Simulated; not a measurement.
# The cost of calculations on RbCd3Al

The system is a crystal of composition RbCd3Al. A run at the r²SCAN level (5 atoms, 6×6×6 k mesh) finished in 44 s, on 1 thread of an Arm Neoverse V2.

Cell: 5 atoms, space group P4mm, edges of 4.878, 4.878 and 6.131 Å, angles of 90°, 29.17 Å³ per atom. Single points with forces and stress, computed with an electronic-structure code. Settings: a 6×6×6 k mesh; no spin polarisation. Each run used 1 thread of an Arm Neoverse V2.
- PBE (plane waves to 420 eV with PAW; also bands on a path, DOS, Bader charges, populations and fields on a grid): 2.1 min; no gap, pressure 0.0 GPa, largest force 0.006 eV/Å
- r²SCAN (plane waves to 500 eV with PAW): 44 s; no gap, pressure −1.2 GPa, largest force 0.122 eV/Å

No cost ratio is given, since the runs differ in settings.

The r²SCAN run was launched with `dft run input.yaml --threads 1 --pin off --max-ram 2560MiB --backend cpu --events-out ev --progress --plain --runs-dir out`.

Times are wall-clock times, each measured once on a host shared with other jobs, which makes it rough. The times of the program are those of a development build of December 2026. The results hold for the settings shown, and need not be converged.
